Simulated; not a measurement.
# CH9N3OTi: results and run times by method

CH9N3OTi has 15 atoms, and is taken here with a charge of +1 and with spin multiplicity 2. A run at the CCSD(T)/def2-TZVPP level (345 basis functions) finished in 2.0 min, on one NVIDIA H100 GPU and 2 threads of an AMD EPYC 7R13 (Zen 3). Every run below took under five minutes.

Neighbour distances include: Ti–O 1.78 Å, Ti–N 1.89 Å, C–O 1.39 Å, N–H 1.01 Å. Single points, computed with an electronic-structure code. Settings: unrestricted. Hardware for each run: one NVIDIA H100 GPU and 2 threads of an AMD EPYC 7R13 (Zen 3).

| Method | Basis | Energy (hartree) | Correlation energy (hartree) | Wall time | Notes |
| --- | --- | --- | --- | --- | --- |
| PBE-D4 | def2-TZVPP (345 functions) | −1131.91123 | – | 16 s |  |
| r²SCAN-D4 | def2-TZVPP (345 functions) | −1132.26917 | – | 15 s |  |
| B3LYP-D4 | def2-TZVPP (345 functions) | −1132.47741 | – | 9.6 s |  |
| PBE0-D4 | def2-TZVPP (345 functions) | −1131.90824 | – | 15 s |  |
| ωB97M-V | def2-TZVPP (345 functions) | −1132.23089 | – | 16 s |  |
| B2PLYP | def2-TZVPP (345 functions) | −1132.04505 | – | 18 s | 10 frozen orbitals |
| MP2 | def2-QZVPP (648 functions) | −1131.28552 | −1.56681 | 23 s | 10 frozen orbitals |
| CCSD(T) | def2-TZVPP (345 functions) | −1131.26006 | −1.56977 | 2.0 min | 10 frozen orbitals |

No ratio to PBE-D4/def2-TZVPP is drawn for the higher levels, because of different settings or searches for a lower state.

The CCSD(T)/def2-TZVPP run was launched with `dft run in.yaml --threads 2 --pin off --events-out ev --progress --plain --max-ram 22528MiB --backend cuda --devices 0, --max-vram 18GiB`.

Times are wall-clock times, each measured once on a host shared with other jobs, which makes it rough. Other jobs may have used the GPU too. The times of the program are those of a development build of December 2026. Unless noted, its times include a search for a lower state from other starts. The results hold for the settings shown, and need not be converged.
